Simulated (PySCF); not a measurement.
# CH8F3NSi3: results and run times by method

CH8F3NSi3 (SMILES N[Si]([SiH3])([SiH3])C(F)(F)F) has 16 atoms, and is taken here as neutral and with spin multiplicity 1. A TDDFT calculation at the PBE0/def2-SVPD level (245 basis functions) needed 51 s in PySCF, on 1 thread of an Arm Neoverse V1. Every run below took under a minute.

Neighbour distances include: Si–Si 2.33 to 2.34 Å, Si–N 1.73 Å, Si–C 1.96 Å, C–F 1.35 Å. TDDFT calculations with polarisability, run with PySCF 2.14.0 (with in-house routines). Settings: def2-SVPD (245 functions); density fitting. Hardware for each run: 1 thread of an Arm Neoverse V1.

| Method | Lowest singlet excitation (eV) | HOMO–LUMO gap (eV) | Wall time | Notes |
| --- | --- | --- | --- | --- |
| revPBE | 4.29 | 4.14 | 51 s | 6 singlets and 5 triplets; Tamm–Dancoff; continuum solvent, dichloromethane |
| PBE0 | 4.79 | 6.11 | 51 s | 6 singlets and 2 triplets |

No ratio is drawn from the two times, since the runs differ in settings.

Times are wall-clock times, each measured once on a shared host, where other jobs can slow it. Results belong to these settings; their convergence is not shown here.
